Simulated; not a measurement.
# Timings for Ga4Sb3P: PBE, HSE06 and more

The system is a crystal of composition Ga4Sb3P. A run at the HSE06 level (8 atoms, 4×4×4 k mesh) needed 5.2 min, on 4 threads of an Arm Neoverse V2. Every run below took under ten minutes.

Cell: 8 atoms, space group R3m, edges of 13.997 Å, angles of 17.4°, 26.65 Å³ per atom. Single points with forces, stress and bands on a path, run with an electronic-structure code. Settings: no spin polarisation. Each run used 4 threads of an Arm Neoverse V2.
- PBE (plane waves to 420 eV with PAW; 8×8×8 mesh; also fields on a grid): 38 s; no gap, pressure 2.0 GPa, largest force 0.055 eV/Å
- r²SCAN (plane waves to 500 eV with PAW; 8×8×8 mesh): 48 s; no gap, pressure 0.0 GPa, largest force 0.059 eV/Å
- HSE06 (plane waves to 420 eV with PAW; 4×4×4 mesh): 5.2 min; no gap, pressure 0.4 GPa, largest force 0.054 eV/Å

No ratio to PBE is drawn for r²SCAN or HSE06, since the runs differ in settings.

Starting cell: 8 atoms, space group R3m, edges of 14.166 Å, angles of 17.4°, 27.65 Å³ per atom. Relaxation of cell and atoms, computed with an electronic-structure code. Further output: fields on a grid. Settings: plane waves to 500 eV with PAW; a 6×6×6 k mesh; no spin polarisation. r²SCAN took 2.2 min on 4 threads of an Arm Neoverse V2. Result: relaxed volume 26.65 Å³/atom, no gap.

The HSE06 run was launched with `dft run input.yaml --threads 4 --pin off --max-ram 6451MiB --backend cpu --events-out ev --progress --plain --runs-dir out`.

Each time is the wall time of a single run on a host shared with other jobs, which makes it rough. The program was a development build of December 2026, and later builds may differ in speed. Results belong to these settings; their convergence is not shown here.
